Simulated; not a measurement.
# How long does PBE0 take for HgBr2?

HgBr2 has 3 atoms, and is taken here with a charge of +1 and with spin multiplicity 2. A run at the PBE0-D4/def2-SVP level (96 basis functions) needed 3.7 s, on 4 threads of an Arm Neoverse V2. Every run below took under a minute.

Neighbour distances: Hg–Br 2.39 Å. Single points, run with an electronic-structure code. Settings: unrestricted; core potential. Hardware for each run: 4 threads of an Arm Neoverse V2.

| Method | Basis | Energy (hartree) | Wall time | Notes |
| --- | --- | --- | --- | --- |
| LDA | def2-TZVPP | −5294.18451 | 4.9 s |  |
| PBE-D4 | def2-TZVPP | −5300.78673 | 9.7 s |  |
| r²SCAN-D4 | def2-TZVPP | −5301.55249 | 19 s |  |
| B3LYP-D4 | def2-TZVPP | −5301.62249 | 13 s |  |
| PBE0-D4 | def2-SVP (96 functions) | −5300.27047 | 3.7 s |  |
| ωB97M-V | def2-TZVPP | −5301.12147 | 48 s |  |
| B2PLYP | def2-TZVPP | −5300.60140 | 31 s | 18 frozen orbitals |

No ratio to PBE-D4/def2-TZVPP is drawn for the higher levels, because of different settings or searches for a lower state.

The PBE0-D4/def2-SVP run was launched with `dft run input.yaml --threads 4 --pin off --max-ram 10240MiB --backend cpu --events-out ev --progress --plain --runs-dir out`.

Each time is the wall time of a single run on a shared host, where other jobs can slow it. The times of the program are those of a development build of December 2026. Unless noted, its times include a search for a lower state from other starts. Results belong to these settings; their convergence is not shown here.
